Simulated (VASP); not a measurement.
# The cost of calculations on OsPd

The system is a crystal of composition OsPd. A relaxation of cell and atoms at the r²SCAN level (2 atoms, 6×6×6 k mesh) finished in 78 s in VASP, with 1 MPI rank on an AMD EPYC 7R13 (Zen 3). Every run below took under five minutes.

Starting cell: 2 atoms, space group Pm-3m, edges of 3.047 Å, angles of 90°, 14.15 Å³ per atom. Relaxations of cell and atoms, run with VASP 6.6.1. Settings: plane waves to 600 eV with PAW (Os, Pd); a 6×6×6 k mesh; no spin polarisation.

| Method | Relaxed volume (Å³/atom) | Gap (eV) | Wall time | Hardware |
| --- | --- | --- | --- | --- |
| PBE | 14.84 | none | 14 s | 1 MPI rank, Intel Xeon 6975P-C (Granite Rapids) |
| r²SCAN | 14.57 | none | 78 s | 1 MPI rank, AMD EPYC 7R13 (Zen 3) |

No ratio is drawn from the two times, since the runs differ in hardware. The cell relaxes to 14.57 Å³ per atom with r²SCAN, against 14.84 with PBE. The time of r²SCAN includes a first step with PBE, which took 5.7 s. A busy host probably lengthened the run of PBE.

Each step of the r²SCAN run was launched with `mpirun -np 1 vasp_std > vasp.out`.

Times are wall-clock times, each measured once on a shared host, where other jobs can slow it. The results hold for the settings shown, and need not be converged.
